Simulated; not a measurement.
The cost of calculations on BAsH6O3

BAsH6O3 has 11 atoms, and is taken here as neutral and with spin multiplicity 3, which need not be its ground state. A run at the PBE0-D3(BJ)-ATM/aug-cc-pVDZ level (182 basis functions) needed 60 s, on 4 threads of an Arm Neoverse V1. Every run below took under five minutes.

Neighbour distances: B–O 1.36 to 1.37 Å, As–H 1.52 Å, O–H 0.96 Å. No bond of normal length joins BH3O3 and AsH3, which come within 3.34 Å. Single points with forces, run with an electronic-structure code. Each one ran with 4 threads of an Arm Neoverse V1.

Method           Basis                        Energy (hartree)  Dipole (D)  Wall time  Notes
BLYP             def2-mTZVPP (157 functions)  −2490.01950       2.29        24 s       unrestricted
PBE0-D3(BJ)-ATM  aug-cc-pVDZ (182 functions)  −2489.40374       2.62        60 s       restricted open-shell

No cost ratio is given, since the runs differ in settings.

The PBE0-D3(BJ)-ATM/aug-cc-pVDZ run was launched with:
    dft run in.yaml --threads 4 --pin off --events-out ev --progress --plain --max-ram 10444MiB

Each time is the wall time of a single run on a host shared with other jobs, which makes it rough. The program was a development build of December 2026, and later builds may differ in speed. Unless noted, its times include a search for a lower state from other starts. The results hold for the settings shown, and need not be converged.
